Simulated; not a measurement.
Timings for C2H3ClO: PBE, CCSD(T) and more

C2H3ClO has 7 atoms, and is taken here with a charge of +1 and with spin multiplicity 2. A run at the CCSD(T)/def2-TZVPP level (177 basis functions) needed 10 min, on 2 threads of an Arm Neoverse V1.

Neighbour distances include: C–Cl 1.73 Å, C–O 1.34 Å, C–C 1.33 Å, O–H 0.97 Å. Single points, run with an electronic-structure code. Settings: unrestricted. Each one ran with 2 threads of an Arm Neoverse V1.

Method     Basis                       Energy (hartree)  Correlation energy (hartree)  Wall time  Notes
PBE-D4     def2-TZVPP (177 functions)  −612.80342        –                             2.8 s
r²SCAN-D4  def2-TZVPP (177 functions)  −613.05005        –                             7.0 s
B3LYP-D4   def2-TZVPP (177 functions)  −613.18258        –                             4.2 s
PBE0-D4    def2-TZVPP (177 functions)  −612.83751        –                             4.1 s
ωB97M-V    def2-TZVPP (177 functions)  −613.07813        –                             14 s
B2PLYP     def2-TZVPP (177 functions)  −612.90924        –                             6.5 s      8 frozen orbitals
MP2        def2-QZVPP (331 functions)  −612.37202        −0.76518                      40 s       8 frozen orbitals
CCSD(T)    def2-TZVPP (177 functions)  −612.36470        −0.77759                      10 min     8 frozen orbitals

No ratio to PBE-D4/def2-TZVPP is drawn for the higher levels, because of different settings or searches for a lower state.

The CCSD(T)/def2-TZVPP run was launched with:
    dft run in.yaml --threads 2 --pin off --events-out ev --progress --plain --max-ram 4352MiB

Times are wall-clock times, each measured once on a host shared with other jobs, which makes it rough. The program was a development build of December 2026, and later builds may differ in speed. Unless noted, its times include a search for a lower state from other starts. The results hold for the settings shown, and need not be converged.
